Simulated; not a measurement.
# C5H8N2 at 3 levels of theory: results, times and hardware

C5H8N2 (SMILES Cc1cnc(C)[nH]1) has 15 atoms, and is taken here as neutral and with spin multiplicity 1. A run at the CCSD(T)/def2-SVP level (138 basis functions) finished in 19 s, on 2 threads of an AMD EPYC 9R45 (Zen 5). Every run below took under a minute.

Neighbour distances: C–N 1.31 to 1.38 Å, C–C 1.38 to 1.49 Å, N–H 1.01 Å, C–H 1.09 to 1.10 Å. Single points, run with an electronic-structure code. Hardware for each run: 2 threads of an AMD EPYC 9R45 (Zen 5).
- MP2 (def2-TZVPP, 329 functions; 7 frozen orbitals): 7.2 s; energy −304.23942 hartree, correlation energy −1.22816 hartree
- CCSD(T) (def2-SVP, 138 functions; 7 frozen orbitals): 19 s; energy −303.77143 hartree, correlation energy −1.09514 hartree

No ratio is drawn from the two times, since the runs differ in settings.

Another geometry was used too. Neighbour distances: C–N 1.30 to 1.37 Å, C–C 1.36 to 1.48 Å, N–H 1.01 Å, C–H 1.07 to 1.09 Å. Single point, run with an electronic-structure code. Settings: def2-SVP (138 functions); no search from other starts. r²SCAN-D4 took 1.5 s on 2 threads of an AMD EPYC 9R45 (Zen 5). Result: energy −304.46081 hartree, HOMO–LUMO gap 5.41 eV.

The CCSD(T)/def2-SVP run was launched with `dft run input.yaml --threads 2 --pin off --max-ram 5220MiB --events-out events.jsonl --progress --plain --runs-dir runs`.

Times are wall-clock times, each measured once on a host shared with other jobs, which makes it rough. The times of the program are those of a development build of December 2026. Unless noted, its times include a search for a lower state from other starts. Results belong to these settings; their convergence is not shown here.
